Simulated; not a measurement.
# The cost of calculations on C4H8FNSi

C4H8FNSi (SMILES C[SiH](F)CCC#N) has 15 atoms, and is taken here as neutral and with spin multiplicity 1. A run at the CCSD(T)/def2-SVP level (142 basis functions) needed 24 s, on 4 threads of an Arm Neoverse V1. Every run below took under a minute.

Neighbour distances include: Si–F 1.63 Å, Si–C 1.86 to 1.89 Å, C–N 1.16 Å, C–C 1.46 to 1.53 Å. Single points, run with an electronic-structure code. Hardware for each run: 4 threads of an Arm Neoverse V1.
- PBE0 (def2-SVPD, 211 functions; also forces): 5.1 s; energy −600.61245 hartree, HOMO–LUMO gap 8.94 eV, dipole 2.44 D
- MP2 (def2-TZVPP, 340 functions; 11 frozen orbitals): 8.1 s; energy −600.39731 hartree, correlation energy −1.22855 hartree
- CCSD(T) (def2-SVP, 142 functions; 11 frozen orbitals): 24 s; energy −599.77116 hartree, correlation energy −1.07621 hartree

No ratio to PBE0/def2-SVPD is drawn for MP2/def2-TZVPP or CCSD(T)/def2-SVP, since the runs differ in settings.

Another geometry was used too. Neighbour distances include: Si–F 1.62 Å, Si–C 1.89 to 1.91 Å, C–N 1.14 Å, C–C 1.44 to 1.54 Å. Single point, run with an electronic-structure code. Settings: def2-SVP (142 functions); no search from other starts. r²SCAN-D4 took 1.8 s on 4 threads of an Arm Neoverse V1. Result: energy −600.86277 hartree.

The CCSD(T)/def2-SVP run was launched with `dft run input.yaml --threads 4 --pin off --max-ram 7830MiB --events-out events.jsonl --progress --plain --runs-dir runs`.

Each time is the wall time of a single run on a host shared with other jobs, which makes it rough. The program was a development build of December 2026, and later builds may differ in speed. Unless noted, its times include a search for a lower state from other starts. The results hold for the settings shown, and need not be converged.
